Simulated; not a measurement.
The cost of calculations on Ca32F65

The system is a supercell of composition Ca32F65 with a charge of −1 per cell. A run at the HSE06 level (97 atoms, 1×1×1 shifted k mesh) needed 60 s, on one NVIDIA H100 GPU and 4 threads of an AMD EPYC 7R13 (Zen 3). Every run below took under five minutes.

Cell: 97 atoms, edges of 10.843 Å, angles of 90°, 13.14 Å³ per atom. Single point with forces, populations and analysis of states, computed with an electronic-structure code. Settings: plane waves to 420 eV with PAW; a 1×1×1 shifted k mesh; no spin polarisation; symmetry off. HSE06 took 60 s on one NVIDIA H100 GPU and 4 threads of an AMD EPYC 7R13 (Zen 3). Result: gap 9.11 eV, largest force 0.027 eV/Å.

Starting cell: 97 atoms, edges of 10.843 Å, angles of 90°, 13.14 Å³ per atom. Its atoms' positions may differ from those above. Relaxation of the atoms, run with an electronic-structure code. Further output: populations. Settings: plane waves to 420 eV with PAW; a 1×1×1 shifted k mesh; no spin polarisation; symmetry off. PBEsol took 22 s on one NVIDIA H100 GPU and 4 threads of an AMD EPYC 7R13 (Zen 3). Result: gap 6.93 eV.

The HSE06 run was launched with:
    dft run in.yaml --threads 4 --pin off --max-ram 61750MiB --runs-dir r --events-out ev --progress --plain --backend cuda --devices 0, --max-vram 37GiB

Times are wall-clock times, each measured once on a host shared with other jobs, which makes it rough. Other jobs may have used the GPU too. The program was a development build of December 2026, and later builds may differ in speed. Gaps lie between the cell's highest filled and lowest empty level on the k mesh. Results belong to these settings; their convergence is not shown here.
